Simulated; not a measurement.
# Timings for Si4H10S: r²SCAN, CCSD(T) and more

Si4H10S (SMILES [SiH3][SiH2][SiH2][SiH2]S) has 15 atoms, and is taken here as neutral and with spin multiplicity 1. A run at the CCSD(T)/def2-SVP level (140 basis functions) needed 17 s, on 2 threads of an Intel Xeon at 2.7 GHz. Every run below took under a minute.

Neighbour distances: Si–S 2.16 Å, Si–Si 2.35 Å, S–H 1.35 Å, Si–H 1.49 to 1.50 Å. Single points, computed with an electronic-structure code. Hardware for each run: 2 threads of an Intel Xeon at 2.7 GHz.

| Method | Basis | Energy (hartree) | Correlation energy (hartree) | Wall time | Notes |
| --- | --- | --- | --- | --- | --- |
| MP2 | def2-TZVPP (350 functions) | −1559.84435 | −0.68602 | 17 s | 25 frozen orbitals |
| CCSD(T) | def2-SVP (140 functions) | −1559.26409 | −0.65448 | 17 s | 25 frozen orbitals |

No ratio is drawn from the two times, since the runs differ in settings.

Another geometry was used too. Neighbour distances: Si–S 2.17 Å, Si–Si 2.31 to 2.33 Å, S–H 1.32 Å, Si–H 1.46 to 1.47 Å. Single point, computed with an electronic-structure code. Settings: def2-SVP (140 functions); no search from other starts. r²SCAN-D4 took 3.3 s on 2 threads of an Intel Xeon at 2.7 GHz. Result: energy −1561.56165 hartree, HOMO–LUMO gap 4.81 eV.

The CCSD(T)/def2-SVP run was launched with `dft run input.yaml --threads 2 --pin off --max-ram 5220MiB --events-out events.jsonl --progress --plain --runs-dir runs`.

Each time is the wall time of a single run on a host shared with other jobs, which makes it rough. The program was a development build of December 2026, and later builds may differ in speed. Unless noted, its times include a search for a lower state from other starts. Results belong to these settings; their convergence is not shown here.
